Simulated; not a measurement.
# C3H7AlCl2: results and run times by method

C3H7AlCl2 has 13 atoms, and is taken here as neutral and with spin multiplicity 1. A run at the CCSD(T)/def2-TZVPP level (317 basis functions) took 6.4 min, on 8 threads of an Intel Xeon at 2.5 GHz.

Neighbour distances: Al–Cl 2.12 Å, Al–C 1.94 Å, C–C 1.34 Å, C–H 1.08 to 1.09 Å. No bond of normal length joins CH3AlCl2 and C2H4, which come within 2.53 Å. The geometry need not be a minimum. Single points, computed with an electronic-structure code. Each run used 8 threads of an Intel Xeon at 2.5 GHz.

| Method | Basis | Energy (hartree) | Correlation energy (hartree) | HOMO–LUMO gap (eV) | Wall time | Notes |
| --- | --- | --- | --- | --- | --- | --- |
| BLYP-D4 | def2-TZVPP (317 functions) | −1281.52911 | – | – | 10 s |  |
| PBE-D4 | def2-TZVPP (317 functions) | −1280.90287 | – | – | 11 s |  |
| B97M-V | def2-TZVPP (317 functions) | −1281.28960 | – | – | 20 s |  |
| r²SCAN-D4 | def2-TZVPP (317 functions) | −1281.42311 | – | – | 10 s |  |
| HF | STO-3G (49 functions) | −1264.62694 | – | – | 1.3 s |  |
| B3LYP-D4 | def2-TZVPP (317 functions) | −1281.65823 | – | – | 12 s |  |
| PBE0-D4 | def2-TZVPP (317 functions) | −1281.02229 | – | 6.53 | 14 s |  |
| ωB97M-V | def2-TZVPP (317 functions) | −1281.45357 | – | – | 23 s |  |
| B2PLYP | def2-TZVPP (317 functions) | −1281.08928 | – | – | 25 s | 18 frozen orbitals |
| MP2 | def2-QZVPP (591 functions) | −1279.90817 | −1.05123 | – | 78 s | 18 frozen orbitals |
| RPA@PBE | def2-TZVPP (317 functions) | −1280.38913 | −1.63431 | – | 25 s | 18 frozen orbitals |
| CCSD(T) | def2-TZVPP (317 functions) | −1279.90497 | −1.08595 | – | 6.4 min | 18 frozen orbitals |

With matching settings and hardware, ωB97M-V/def2-TZVPP took about 1.2 times as long as B97M-V/def2-TZVPP, and CCSD(T)/def2-TZVPP about 19 times. No ratio to B97M-V/def2-TZVPP is drawn for the other higher levels, because of different settings or possibly different loads on the hosts.

The CCSD(T)/def2-TZVPP run was launched with `dft run in.yaml --threads 8 --pin off --events-out ev --progress --plain --max-ram 19148MiB`.

Times are wall-clock times, each measured once on a shared host, where other jobs can slow it. The program was a development build of December 2026, and later builds may differ in speed. Unless noted, its times include a search for a lower state from other starts. The results hold for the settings shown, and need not be converged.
